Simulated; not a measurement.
# The cost of calculations on C4H6Cl2

C4H6Cl2 (SMILES CC1CC1(Cl)Cl) has 12 atoms, and is taken here as neutral and with spin multiplicity 1. A run at the r²SCAN-D4/def2-SVP level (122 basis functions) finished in 2.2 s, on 2 threads of an Intel Xeon Platinum 8259CL (Cascade Lake). Every run below took under ten seconds.

Neighbour distances: C–Cl 1.75 to 1.76 Å, C–C 1.49 to 1.51 Å, C–H 1.08 to 1.09 Å. Single points, run with an electronic-structure code. Each one ran with 2 threads of an Intel Xeon Platinum 8259CL (Cascade Lake).

| Method | Basis | Energy (hartree) | Wall time | Notes |
| --- | --- | --- | --- | --- |
| r²SCAN-D4 | def2-SVP (122 functions) | −1075.84872 | 2.2 s | no search from other starts |
| HF | STO-3G (44 functions) | −1062.24086 | 0.43 s |  |

No cost ratio is given, since the runs differ in settings.

The r²SCAN-D4/def2-SVP run was launched with `dft run input.yaml --threads 2 --pin off --max-ram 4350MiB --events-out events.jsonl --progress --plain --runs-dir runs`.

Each time is the wall time of a single run on a shared host, where other jobs can slow it. The program was a development build of December 2026, and later builds may differ in speed. Unless noted, its times include a search for a lower state from other starts. The results hold for the settings shown, and need not be converged.
